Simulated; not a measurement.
How long does CCSD(T) take for CH3BOSi?

CH3BOSi has 7 atoms, and is taken here as neutral and with spin multiplicity 1. A run at the CCSD(T)/def2-TZVPP level (177 basis functions) took 28 s, on 2 threads of an Arm Neoverse V1. Every run below took under a minute.

Neighbour distances include: Si–O 1.62 Å, Si–C 1.67 Å, B–C 1.35 Å, Si–H 1.47 Å. Single points, computed with an electronic-structure code. Settings: def2-TZVPP (177 functions). Each run used 2 threads of an Arm Neoverse V1.

Method     Energy (hartree)  Correlation energy (hartree)  HOMO–LUMO gap (eV)  Wall time  Notes
PBE-D4     −429.17855        –                             –                   1.7 s
r²SCAN-D4  −429.39398        –                             –                   3.4 s
B3LYP-D4   −429.53520        –                             –                   2.1 s
PBE0-D4    −429.20915        –                             4.84                2.1 s
ωB97M-V    −429.42712        –                             –                   7.0 s
CCSD(T)    −428.76441        −0.64715                      –                   28 s       8 frozen orbitals

On like hardware and at like settings, r²SCAN-D4 took about 2.0 times as long as PBE-D4, ωB97M-V about 4.1 times and CCSD(T) about 16 times.

The CCSD(T) run was launched with:
    dft run in.yaml --threads 2 --pin off --events-out ev --progress --plain --max-ram 4352MiB

Each time is the wall time of a single run on a shared host, where other jobs can slow it. The program was a development build of December 2026, and later builds may differ in speed. Unless noted, its times include a search for a lower state from other starts. The results hold for the settings shown, and need not be converged.
